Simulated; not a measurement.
# What HF and r²SCAN cost for C5H5F3N2

C5H5F3N2 (SMILES Cc1cnn(C(F)(F)F)c1) has 15 atoms, and is taken here as neutral and with spin multiplicity 1. A run at the r²SCAN-D4/def2-SVP level (165 basis functions) took 7.5 s, on 2 threads of an Intel Xeon at 2.5 GHz (Skylake/Cascade Lake).

Neighbour distances include: C–F 1.34 Å, N–N 1.34 Å, C–N 1.31 to 1.40 Å, C–C 1.37 to 1.49 Å. Single points, computed with an electronic-structure code. Each one ran with 2 threads of an Intel Xeon at 2.5 GHz (Skylake/Cascade Lake).
- r²SCAN-D4 (def2-SVP, 165 functions; no search from other starts): 7.5 s; energy −601.82118 hartree, HOMO–LUMO gap 5.46 eV
- HF (STO-3G, 55 functions): 1.5 s; energy −591.51830 hartree

No ratio is drawn from the two times, since the runs differ in settings.

The r²SCAN-D4/def2-SVP run was launched with `dft run input.yaml --threads 2 --pin off --max-ram 5220MiB --events-out events.jsonl --progress --plain --runs-dir runs`.

Each time is the wall time of a single run on a host shared with other jobs, which makes it rough. The program was a development build of December 2026, and later builds may differ in speed. Unless noted, its times include a search for a lower state from other starts. The results hold for the settings shown, and need not be converged.
